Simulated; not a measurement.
# ZnGaAl2N4: results and run times by method

The system is a crystal of composition ZnGaAl2N4. A relaxation of cell and atoms at the r²SCAN level (16 atoms, 8×8×8 k mesh) finished in 2.3 min, on 2 threads of an Intel Xeon 6975P-C (Granite Rapids).

Starting cell: 16 atoms, space group P-42m, edges of 6.332 Å, angles of 87.9°, 121.2° and 121.2°, 11.00 Å³ per atom. Relaxation of cell and atoms, run with an electronic-structure code. Settings: plane waves to 500 eV with PAW; an 8×8×8 k mesh; no spin polarisation. r²SCAN took 2.3 min on 2 threads of an Intel Xeon 6975P-C (Granite Rapids). Result: relaxed volume 11.02 Å³/atom, no gap.

Starting cell: 16 atoms, space group P-42m, edges of 6.268 Å, angles of 88.1°, 121.1° and 121.1°, 10.69 Å³ per atom. Relaxation of cell and atoms, computed with an electronic-structure code. Settings: plane waves to 420 eV with PAW; an 8×8×8 k mesh; no spin polarisation. LDA took 2.2 min on 2 threads of a virtual AMD Turin (Zen 5). Result: relaxed volume 10.72 Å³/atom, no gap.

The r²SCAN run was launched with `dft run input.yaml --threads 2 --pin off --max-ram 5120MiB --backend cpu --events-out ev --progress --plain --runs-dir out`.

Each time is the wall time of a single run on a shared host, where other jobs can slow it. The program was a development build of December 2026, and later builds may differ in speed. Results belong to these settings; their convergence is not shown here.
